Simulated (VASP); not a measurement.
# GaN (F-43m) in VASP: notebook

GaN is run at these levels: LDA, PBE, rSCAN; tasks: dielectric tensor, elastic constants, band structure.

Everything below comes from runs of VASP 6.6.1. Logs are shortened: lines on timing, memory, paths and dates and some standing lists are left out, and cuts for length are marked.

## (1) The cell of the first run

Symmetry: F-43m, No. 216, cubic system. Conventional cell: a = 4.507 Å, b = 4.507 Å, c = 4.507 Å, α = 90.00°, β = 90.00°, γ = 90.00°. Ga (site symmetry -43m) has 4 N at 1.95 Å within 2.6 Å. Within 2.6 Å of N (site symmetry -43m) lie 4 Ga at 1.95 Å.

## (2) Dielectric tensor, LDA

Input file INCAR:

```
SYSTEM = GaN
PREC = Accurate
ENCUT = 520
EDIFF = 1E-8
ISMEAR = 0
SIGMA = 0.01
LREAL = .False.
LASPH = .True.
NELM = 80
ALGO = Normal
ISIF = 2
LWAVE = .False.
LCHARG = .False.
GGA = CA
LEPSILON = .True.
```

Input file KPOINTS:

```
regular mesh
0
Gamma
  10 10 10
  0 0 0
```

Input file POSCAR:

```
GaN
1.0
    0.0000000000      2.2535006075      2.2535006075
    2.2535006075      0.0000000000      2.2535006075
    2.2535006075      2.2535006075      0.0000000000
Ga N
1 1
Direct
    0.0000000000      0.0000000000      0.0000000000
    0.2500000000      0.2500000000      0.2500000000
```

Potentials or basis: VASP PAW LDA potentials, release 64 (Ga_d, N).

On the command line:

```sh
cat potpaw_LDA.64/Ga_d/POTCAR potpaw_LDA.64/N/POTCAR > POTCAR
mpirun -np 1 vasp_std > vasp.out
```

OUTCAR:

```text
SYSTEM = GaN
   PREC = Accurate
   ENCUT = 520
   EDIFF = 1E-8
   ISMEAR = 0
   LREAL = .False.
   LASPH = .True.
   NELM = 80
   ISIF = 2
   GGA = CA
   LEPSILON = .True.

 ion  position               nearest neighbor table
   1  0.000  0.000  0.000-   2 1.95   2 1.95   2 1.95   2 1.95
   2  0.250  0.250  0.250-   1 1.95   1 1.95   1 1.95   1 1.95

  LATTYP: Found a face centered cubic cell.
 ALAT       =     4.5070012150

  Lattice vectors:

 A1 = (   0.0000000000,   2.2535006075,   2.2535006075)
 A2 = (   2.2535006075,   0.0000000000,   2.2535006075)
 A3 = (   2.2535006075,   2.2535006075,   0.0000000000)

Analysis of symmetry for initial positions (statically):
=====================================================================
 Subroutine PRICEL returns:
 Original cell was already a primitive cell.

 Routine SETGRP: Setting up the symmetry group for a
 face centered cubic supercell.

 Subroutine GETGRP returns: Found 24 space group operations
 (whereof 24 operations were pure point group operations)
 out of a pool of 48 trial point group operations.

The static configuration has the point symmetry T_d .

Analysis of symmetry for dynamics (positions and initial velocities):
=====================================================================
 Subroutine PRICEL returns:
 Original cell was already a primitive cell.

 Routine SETGRP: Setting up the symmetry group for a
 face centered cubic supercell.

 Subroutine GETGRP returns: Found 24 space group operations
 (whereof 24 operations were pure point group operations)
 out of a pool of 48 trial point group operations.

The dynamic configuration has the point symmetry T_d .

 Subroutine INISYM returns: Found 24 space group operations
 (whereof 24 operations are pure point group operations),
 and found     1 'primitive' translations

----------------------------------------------------------------------------------------

                                     Primitive cell

  volume of cell :      22.8877

  direct lattice vectors                    reciprocal lattice vectors
     0.000000000  2.253500607  2.253500607    -0.221877020  0.221877020  0.221877020
     2.253500607  0.000000000  2.253500607     0.221877020 -0.221877020  0.221877020
     2.253500607  2.253500607  0.000000000     0.221877020  0.221877020 -0.221877020

  length of vectors
     3.186931122  3.186931122  3.186931122     0.384302272  0.384302272  0.384302272

  position of ions in fractional coordinates (direct lattice)
     0.000000000  0.000000000  0.000000000
     0.250000000  0.250000000  0.250000000

  ion indices of the primitive-cell ions
   primitive index   ion index
                 1           1
                 2           2

----------------------------------------------------------------------------------------

 KPOINTS: regular mesh

Automatic generation of k-mesh.
 Grid dimensions read from file:
 generate k-points for:   10   10   10

 Generating k-lattice:

  Cartesian coordinates                     Fractional coordinates (reciprocal lattice)
    -0.022187702  0.022187702  0.022187702     0.100000000  0.000000000  0.000000000
     0.022187702 -0.022187702  0.022187702     0.000000000  0.100000000  0.000000000
     0.022187702  0.022187702 -0.022187702     0.000000000  0.000000000  0.100000000

  Length of vectors
     0.038430227  0.038430227  0.038430227
[... 79 lines left out ...]
   GGA     = CA    functional components
   LHFCALC =     F    Hartree Fock is set to
   AEXX    =    0.0000 exact exchange contribution
   IVDW    =     0    specifies the selected vdW correction
   LEPSILON=     T    determine dielectric tensor
   LRPA    =     F    only Hartree local field effects (RPA)
 non-spin polarized calculation
 Gauss-broadening in eV      SIGMA  =   0.01
  energy-cutoff  :      520.00
  volume of cell :       22.89
 maximum number of plane-waves:       636
   NGX = 11   NGY = 11   NGZ = 11

--------------------------------------- Ionic step        1  -------------------------------------------

 number of electron      18.0000002 magnetization

 E-fermi :   5.1045     XC(G=0): -12.1183

 val. band max:        5.0306957667   @ k =   0.0000   0.0000   0.0000
 cond. band min:       6.7784687598   @ k =   0.0000   0.0000   0.0000
 fundamental gap:      1.7477729931
 Fermi energy:         5.1045189421

 k-point     1 :       0.0000    0.0000    0.0000
  band No.  band energies     occupation
      1     -10.7721      2.00000
      2      -8.5222      2.00000
      3      -8.5222      2.00000
      4      -8.5222      2.00000
      5      -8.2042      2.00000
      6      -8.2042      2.00000
      7       5.0307      2.00000
      8       5.0307      2.00000
      9       5.0307      2.00000
     10       6.7785      0.00000
     11      15.1414      0.00000
     12      15.1414      0.00000
     13      15.1414      0.00000
[... 354 lines left out ...]
  band No.  band energies     occupation
      1      -9.8528      2.00000
      2      -8.3942      2.00000
      3      -8.2988      2.00000
      4      -8.2981      2.00000
      5      -8.1434      2.00000
      6      -7.1613      2.00000
      7      -0.0189      2.00000
      8       2.5255      2.00000
      9       2.8554      2.00000
     10       9.3917      0.00000
     11      12.0177      0.00000
     12      15.6673      0.00000
     13      17.7006      0.00000

 [... further k-points ...]

  FORCE on cell =-STRESS in cart. coord.  units (eV):
  Direction    XX          YY          ZZ          XY          YZ          ZX
  --------------------------------------------------------------------------------------
  -------------------------------------------------------------------------------------
  Total       -0.7876408     -0.7876408     -0.7876408      0.0000000     -0.0000000      0.0000000
  in kB      -55.1360655    -55.1360655    -55.1360655      0.0000000     -0.0000000      0.0000000
  external PRESSURE =     -55.1360655 kB  Pullay stress =       0.0000000 kB

 VOLUME and BASIS-vectors are now :
 -----------------------------------------------------------------------------
  energy-cutoff  :      520.00
  volume of cell :       22.89
      direct lattice vectors                 reciprocal lattice vectors
     0.000000000  2.253500607  2.253500607    -0.221877020  0.221877020  0.221877020
     2.253500607  0.000000000  2.253500607     0.221877020 -0.221877020  0.221877020
     2.253500607  2.253500607  0.000000000     0.221877020  0.221877020 -0.221877020

 POSITION                                       TOTAL-FORCE (eV/Angst)
 -----------------------------------------------------------------------------------
      0.00000      0.00000      0.00000         0.000000      0.000000      0.000000
      1.12675      1.12675      1.12675        -0.000000     -0.000000     -0.000000
 -----------------------------------------------------------------------------------
    total drift:                                0.000002      0.000002      0.000002

  FREE ENERGIE OF THE ION-ELECTRON SYSTEM (eV)
  ---------------------------------------------------
  free  energy   TOTEN  =       -13.9330713664 eV

  energy  without entropy=      -13.9330713664  energy(sigma->0) =      -13.93307137

 HEAD OF MICROSCOPIC STATIC DIELECTRIC TENSOR (INDEPENDENT PARTICLE, excluding Hartree and local field effects)
 ------------------------------------------------------
           6.221171     0.000000    -0.000000
           0.000000     6.221171     0.000000
           0.000000     0.000000     6.221171
 ------------------------------------------------------

 Free energy of the ion-electron system (eV)
  ---------------------------------------------------
  ---------------------------------------------------
  free energy    TOTEN  =        -0.33243830 eV

  energy without entropy =       -0.33243830

------------------------ aborting loop because EDIFF is reached ----------------------------------------

--------------------------------------- Ionic step        2  -------------------------------------------

------------------------ aborting loop because EDIFF is reached ----------------------------------------

--------------------------------------- Ionic step        3  -------------------------------------------

 Free energy of the ion-electron system (eV)
  ---------------------------------------------------
  ---------------------------------------------------
  free energy    TOTEN  =        -0.33243826 eV

  energy without entropy =       -0.33243826

------------------------ aborting loop because EDIFF is reached ----------------------------------------

 PIEZOELECTRIC TENSOR FIELD DIRECTION 3  (e Angst)
 -----------------------------------------------------------------------------
    -0.00118 -1.45556  0.00000           ( -0.00001 -0.10924  0.00000)
    -1.45556 -0.00118  0.00000           ( -0.10924 -0.00001  0.00000)
     0.00000  0.00000  0.00124           (  0.00000  0.00000 -0.00000)

 PIEZOELECTRIC TENSOR FIELD DIRECTION 3  (C/m^2)
 -----------------------------------------------------------------------------
    -0.00083 -1.01892  0.00000
    -1.01892 -0.00083  0.00000
     0.00000  0.00000  0.00087

 MACROSCOPIC STATIC DIELECTRIC TENSOR (including local field effects in DFT)
 ------------------------------------------------------
           5.989164    -0.000000     0.000000
          -0.000000     5.989164     0.000000
          -0.000000     0.000000     5.989164
 ------------------------------------------------------

 PIEZOELECTRIC TENSOR (including local field effects)  for field in x, y, z        (e  Angst)
          XX          YY          ZZ          XY          YZ          ZX
  --------------------------------------------------------------------------------
  x    -0.00000     0.00000     0.00000     0.00000    -1.45669     0.00000
  y     0.00000    -0.00000     0.00000     0.00000     0.00000    -1.45669
  z     0.00000     0.00000    -0.00000    -1.45669     0.00000     0.00000

 PIEZOELECTRIC TENSOR (including local field effects)  for field in x, y, z        (C/m^2)
          XX          YY          ZZ          XY          YZ          ZX
  --------------------------------------------------------------------------------
  x    -0.00000     0.00000     0.00000     0.00000    -1.01970     0.00000
  y     0.00000    -0.00000     0.00000     0.00000     0.00000    -1.01970
  z     0.00000     0.00000    -0.00000    -1.01970     0.00000     0.00000

 BORN EFFECTIVE CHARGES (including local field effects) (in |e|, cummulative output)
 ---------------------------------------------------------------------------------
 ion    1
    1     2.64331    -0.00000    -0.00000
    2    -0.00000     2.64331    -0.00000
    3    -0.00000    -0.00000     2.64331
 ion    2
    1    -2.64331     0.00000     0.00000
    2     0.00000    -2.64331     0.00000
    3     0.00000     0.00000    -2.64331
```

It took 78 s on 1 thread of Intel Xeon 6975P-C (Granite Rapids), shared host; peak memory 0.25 GiB.

Results:

```yaml
Band_gap_on_the_k_mesh: 1.75 eV
Electronic_dielectric_tensor_diagonal: 5.99
Born_charges_mean_of_the_diagonal: Ga +2.64; N -2.64 e
```

Electronic dielectric tensor:
```
5.99 0.00 0.00
0.00 5.99 0.00
0.00 0.00 5.99
```

Born effective charge tensors (e):
atom 1, Ga
```
2.64 0.00 0.00
0.00 2.64 0.00
0.00 0.00 2.64
```
atom 2, N
```
-2.64  0.00  0.00
 0.00 -2.64  0.00
 0.00  0.00 -2.64
```

## (3) Elastic constants, LDA

Input file INCAR:

```
PREC = Accurate
ENCUT = 600
EDIFF = 1E-8
ISMEAR = 0
SIGMA = 0.01
LREAL = False
LASPH = True
NELM = 100
ALGO = Normal
ISIF = 3
LWAVE = False
LCHARG = False
NBANDS = 16
IBRION = 6
NFREE = 2
POTIM = 0.015
NSW = 1
```

Input file KPOINTS:

```
regular mesh
0
Gamma
  9 9 9
```

POSCAR is that of step 2.

Potentials or basis: VASP PAW LDA potentials, release 64 (Ga_d, N).

On the command line:

```sh
cat potpaw_LDA.64/Ga_d/POTCAR potpaw_LDA.64/N/POTCAR > POTCAR
mpirun -np 1 vasp_std > vasp.out
```

OUTCAR:

```text
PREC = Accurate
   ENCUT = 600
   EDIFF = 1E-8
   ISMEAR = 0
   LREAL = False
   LASPH = True
   NELM = 100
   ISIF = 3
   IBRION = 6
   NFREE = 2
   POTIM = 0.015
   NSW = 1

 ion  position               nearest neighbor table
   1  0.000  0.000  0.000-   2 1.95   2 1.95   2 1.95   2 1.95
   2  0.250  0.250  0.250-   1 1.95   1 1.95   1 1.95   1 1.95

  LATTYP: Found a face centered cubic cell.
[... 904 lines left out ...]
             X         Y         Z           dx          dy          dz
      0.000000  0.000000  0.000000     0.000000    0.409101    0.000000
      1.126750  1.126750  1.126750     0.000000   -0.912489    0.000000
[... 21 lines left out ...]
   6 f/i=    0.002883 THz     0.018113 2PiTHz    0.096160 cm-1     0.011922 meV
             X         Y         Z           dx          dy          dz
      0.000000  0.000000  0.000000     0.000000   -0.912489    0.000000
      1.126750  1.126750  1.126750     0.000000   -0.409101    0.000000

--------------------------------------------------------------------------------------------------------

 ELASTIC MODULI CONTR FROM IONIC RELAXATION (kBar)
 Direction    XX          YY          ZZ          XY          YZ          ZX
 --------------------------------------------------------------------------------
 XX          -0.0000     -0.0000     -0.0000      0.0000      0.0000     -0.0000
 YY          -0.0000     -0.0000     -0.0000      0.0000      0.0000     -0.0000
 ZZ          -0.0000     -0.0000     -0.0000      0.0000      0.0000     -0.0000
 XY           0.0000      0.0000      0.0000   -325.7701      0.0000      0.0000
 YZ           0.0000      0.0000      0.0000      0.0000   -325.7701      0.0000
 ZX          -0.0000     -0.0000     -0.0000      0.0000      0.0000   -325.7701
 --------------------------------------------------------------------------------

 TOTAL ELASTIC MODULI (kBar)
 Direction    XX          YY          ZZ          XY          YZ          ZX
 --------------------------------------------------------------------------------
 XX        2686.0547   1377.8899   1377.8899      0.0000      0.0000     -0.0000
 YY        1377.8899   2686.0547   1377.8899      0.0000     -0.0000     -0.0000
 ZZ        1377.8899   1377.8899   2686.0547      0.0000      0.0000      0.0000
 XY           0.0000      0.0000      0.0000   1552.2498     -0.0000      0.0000
 YZ           0.0000     -0.0000      0.0000     -0.0000   1552.2498      0.0000
 ZX          -0.0000     -0.0000      0.0000      0.0000      0.0000   1552.2498
 --------------------------------------------------------------------------------
```

stdout:

```text
POSCAR found type information on POSCAR GaN
 POSCAR found :  2 types and       2 ions
 scaLAPACK will be used
 LDA part: xc-table for (Slater(with rela. corr.)+CA(PZ))
 , standard interpolation
 POSCAR, INCAR and KPOINTS ok, starting setup
 FFT: planning ... GRIDC
 FFT: planning ... GRID_SOFT
 FFT: planning ... GRID
 WAVECAR not read
 entering main loop
 Found     2 degrees of freedom:
 Adding 6 more for cell shape distortion
 Finite differences POTIM= 0.01500 DOF=   8
 bond charge predicted
 Finite differences progress:
 bond charge predicted
 Finite differences progress:
 bond charge predicted
 Finite differences progress:
 bond charge predicted
 Finite differences progress:
 bond charge predicted
 Finite differences progress:
 bond charge predicted
 Finite differences progress:
 bond charge predicted
 Finite differences progress:
 bond charge predicted
 Finite differences progress:
 bond charge predicted
 Finite differences progress:
 bond charge predicted
 Finite differences progress:
 bond charge predicted
 Finite differences progress:
 bond charge predicted
 Finite differences progress:
 bond charge predicted
 Finite differences progress:
 bond charge predicted
 Finite differences progress:
 bond charge predicted
 Finite differences progress:
 bond charge predicted
 Finite differences progress:
```

Run time: 5.4 min. Hardware: 1 thread of Intel Xeon 6975P-C (Granite Rapids), shared host; peak memory 0.28 GiB.

Results:

```yaml
Elastic_constants_C11_C12_C44: 263, 132, 155 GPa
Voigt_bulk_modulus: 176 GPa
Highest_phonon_frequency_at_Γ_LO-TO_splitting_left_out: 529 cm⁻¹
```

Phonon frequencies in cm⁻¹ (negative: imaginary):
| q point | frequencies |
| --- | --- |
| (0.000, 0.000, 0.000) | 0 0 0 529 529 529 |

Elastic tensor in Voigt notation (GPa, in the Cartesian axes of the cell as first typed):
```
263 132 132   0   0   0
132 263 132   0   0   0
132 132 263   0   0   0
  0   0   0 155   0   0
  0   0   0   0 155   0
  0   0   0   0   0 155
```

Clamped-ion elastic tensor (GPa):
```
263 132 132   0   0   0
132 263 132   0   0   0
132 132 263   0   0   0
  0   0   0 188   0   0
  0   0   0   0 188   0
  0   0   0   0   0 188
```

Pressure term: the cell is under a tension of 5.6 GPa (a pressure of −5.6 GPa), the mean of the first three numbers on the first "in kB" line of OUTCAR. That line isn't among those quoted here. By the convention of its IBRION = 6 tables, VASP leaves the pressure out of the nine constants of the upper-left block (C11, C12, …, C33). The slopes of stress against strain, which give the moduli and decide stability, include it. So 5.6 GPa was taken from those nine, and the others, such as C44, are unchanged. That makes C11 263 GPa in place of 269, and the Voigt bulk modulus 176 GPa in place of 181. The table in the OUTCAR excerpt is as VASP printed it.

Caveat: the cell is under stress, which shifts elastic constants.

## (4) Elastic constants, PBE

Input file INCAR:

```
SYSTEM = GaN
PREC = Accurate
ENCUT = 600
EDIFF = 1E-8
ISMEAR = 0
SIGMA = 0.01
LREAL = .False.
LASPH = .True.
NELM = 100
ALGO = Normal
ISIF = 3
LWAVE = .False.
LCHARG = .True.
GGA = PE
NBANDS = 16
IBRION = 6
NFREE = 2
POTIM = 0.015
NSW = 1
```

Input file KPOINTS:

```
regular mesh
0
Gamma
  7 7 7
  0 0 0
```

POSCAR is that of step 3.

Potentials or basis: VASP PAW PBE potentials, release 64 (Ga_d, N).

On the command line:

```sh
cat potpaw_PBE.64/Ga_d/POTCAR potpaw_PBE.64/N/POTCAR > POTCAR
mpirun -np 1 vasp_std > vasp.out
```

Run time: 6.9 min. Hardware: 1 thread of Intel Xeon Platinum 8488C (Sapphire Rapids), shared host; peak memory 0.22 GiB.

The run converged. Its results:

| Item | Value |
| --- | --- |
| Elastic constants C11, C12, C44 | 270, 150, 150 GPa |
| Voigt bulk modulus | 190 GPa |
| Highest phonon frequency at Γ, LO-TO splitting left out | 534 cm⁻¹ |

Phonon frequencies in cm⁻¹ (negative: imaginary):
| q point | frequencies |
| --- | --- |
| (0.000, 0.000, 0.000) | 0 0 0 534 534 534 |

Elastic tensor in Voigt notation (GPa, in the Cartesian axes of the cell as first typed):
```
270 150 150   0   0   0
150 270 150   0   0   0
150 150 270   0   0   0
  0   0   0 150   0   0
  0   0   0   0 150   0
  0   0   0   0   0 150
```

Clamped-ion elastic tensor (GPa):
```
270 150 150   0   0   0
150 270 150   0   0   0
150 150 270   0   0   0
  0   0   0 191   0   0
  0   0   0   0 191   0
  0   0   0   0   0 191
```

Pressure term: here the cell is under a pressure of 4.9 GPa, so 4.9 GPa was added to the nine constants of the upper-left block (C11, C12, …, C33). That makes C11 270 GPa in place of 265, and the Voigt bulk modulus 190 GPa in place of 185.

Caveat: the cell is under stress, which shifts elastic constants.

(Continued in part 2 of 2.)
